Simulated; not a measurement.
# Timings for C6H22Si6: PBE, PBE0 and more

C6H22Si6 has 34 atoms, and is taken here with a charge of +1 and with spin multiplicity 2. A run at the PBE0-D4/def2-TZVP level (540 basis functions) took 12 s, on one NVIDIA H100 GPU and 2 threads of an AMD EPYC 7R13 (Zen 3). Every run below took under a minute.

Neighbour distances: Si–C 1.90 Å, Si–H 1.51 Å, C–H 1.11 Å. Single points, run with an electronic-structure code. Settings: def2-TZVP (540 functions); unrestricted; no search from other starts; density fitting. Each run used one NVIDIA H100 GPU and 2 threads of an AMD EPYC 7R13 (Zen 3).

| Method | Energy (hartree) | Wall time | Notes |
| --- | --- | --- | --- |
| PBE-D4 | −1977.55163 | 13 s | started from an earlier run |
| PBE0-D4 | −1977.75761 | 12 s |  |
| r²SCANh-D4 | −1978.44912 | 16 s | started from an earlier run |

No ratio to PBE-D4 is drawn for PBE0-D4 or r²SCANh-D4, because of different settings or a start from an earlier run.

The PBE0-D4 run was launched with `dft run in.yaml --threads 2 --pin off --events-out ev --progress --plain --max-ram 32768MiB --backend cuda --devices 0, --max-vram 18GiB`.

Each time is the wall time of a single run on a host shared with other jobs, which makes it rough. Other jobs may have used the GPU too. The times of the program are those of a development build of December 2026. The results hold for the settings shown, and need not be converged.
